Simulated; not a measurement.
The cost of calculations on C3H4N2SSe

C3H4N2SSe (SMILES C[Se]c1ncsn1) has 11 atoms, and is taken here as neutral and with spin multiplicity 1. A run at the CCSD(T)/def2-SVP level (140 basis functions) took 35 s, on 4 threads of an Arm Neoverse V1.

Neighbour distances include: C–Se 1.91 to 1.96 Å, N–S 1.68 Å, C–S 1.74 Å, C–N 1.31 to 1.38 Å. Single points, run with an electronic-structure code. Each one ran with 4 threads of an Arm Neoverse V1.

Method   Basis                       Energy (hartree)  Correlation energy (hartree)  HOMO–LUMO gap (eV)  Dipole (D)  Wall time  Notes
PBE0     def2-SVPD (200 functions)   −3024.70987       –                             4.80                2.51        6.9 s      also forces
MP2      def2-TZVPP (301 functions)  −3023.60329       −1.33438                      –                   –           11 s       19 frozen orbitals
CCSD(T)  def2-SVP (140 functions)    −3022.73543       −1.17164                      –                   –           35 s       19 frozen orbitals

No ratio to PBE0/def2-SVPD is drawn for MP2/def2-TZVPP or CCSD(T)/def2-SVP, since the runs differ in settings.

Another geometry was used too. Neighbour distances include: C–Se 1.86 to 1.95 Å, N–S 1.63 Å, C–S 1.73 Å, C–N 1.29 to 1.35 Å. Single point, run with an electronic-structure code. Settings: def2-SVP (140 functions); no search from other starts. r²SCAN-D4 took 2.0 s on 4 threads of an Arm Neoverse V1. Result: energy −3025.21499 hartree.

The CCSD(T)/def2-SVP run was launched with:
    dft run input.yaml --threads 4 --pin off --max-ram 7830MiB --events-out events.jsonl --progress --plain --runs-dir runs

Times are wall-clock times, each measured once on a shared host, where other jobs can slow it. The times of the program are those of a development build of December 2026. Unless noted, its times include a search for a lower state from other starts. The results hold for the settings shown, and need not be converged.
